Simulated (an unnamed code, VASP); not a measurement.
What PBE cost for ZrV2

The system is a crystal of composition ZrV2.

Starting cell: 6 atoms, space group Fd-3m, edges of 5.260 Å, angles of 60°, 17.15 Å³ per atom. Relaxations of cell and atoms, run with the unnamed code.

Method  Basis        k mesh  Relaxed volume (Å³/atom)  Gap (eV)  Net moment (μB)  Wall time  Hardware                         Notes
PBE     PAW, 420 eV  4×4×4   16.61                     none      0.00             28 s       1 thread, AMD EPYC 7B13 (Zen 3)  spin-polarised; also populations
PBEsol  PAW, 420 eV  6×6×6   15.93                     none      –                23 s       1 thread, Arm Neoverse V2        no spin polarisation
r²SCAN  PAW, 500 eV  8×8×8   17.17                     none      4.09             3.0 min    1 thread, Arm Neoverse V2        spin-polarised; also populations and fields on a grid

No ratio to PBE is drawn for r²SCAN, since the runs differ in hardware and settings.

Another cell: 6 atoms, space group Fd-3m, edges of 5.221 Å, angles of 60°, 16.77 Å³ per atom. Single point, computed with VASP 6.6.1. Settings: plane waves to 400 eV with PAW (V_sv, Zr_sv); a 3×3×3 k mesh; no spin polarisation. HSE06 result: no gap, pressure −6.6 GPa.

HSE06 includes a first step with PBE.

Each step of the HSE06 run was launched with:
    mpirun -np 1 vasp_std > vasp.out

Times are wall-clock times, each measured once on a shared host, where other jobs can slow it. The times of the unnamed code are those of a development build of December 2026. With spin, its times can include a search for a lower state. The 3×3×3 mesh is coarse. Some runs may not have reached the lowest state. Results belong to these settings; their convergence is not shown here.
